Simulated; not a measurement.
# C2H2GeSi: results and run times by method

C2H2GeSi (SMILES [CH]1=[C]2[SiH]=[Ge]12) has 6 atoms, and is taken here as neutral and with spin multiplicity 1. A run at the r²SCAN-D4/def2-SVP level (88 basis functions) needed 2.6 s, on 2 threads of an Intel Xeon at 2.5 GHz (Skylake/Cascade Lake). Every run below took under ten seconds.

Neighbour distances include: Ge–Si 2.59 Å, Ge–C 1.95 to 2.16 Å, Si–C 1.85 Å, C–C 1.31 Å. Single points, computed with an electronic-structure code. Hardware for each run: 2 threads of an Intel Xeon at 2.5 GHz (Skylake/Cascade Lake).
- r²SCAN-D4 (def2-SVP, 88 functions; no search from other starts): 2.6 s; energy −2443.31781 hartree
- HF (STO-3G, 39 functions): 0.53 s; energy −2413.16089 hartree

No ratio is drawn from the two times, since the runs differ in settings.

The r²SCAN-D4/def2-SVP run was launched with `dft run input.yaml --threads 2 --pin off --max-ram 4350MiB --events-out events.jsonl --progress --plain --runs-dir runs`.

Each time is the wall time of a single run on a shared host, where other jobs can slow it. The program was a development build of December 2026, and later builds may differ in speed. Unless noted, its times include a search for a lower state from other starts. The results hold for the settings shown, and need not be converged.
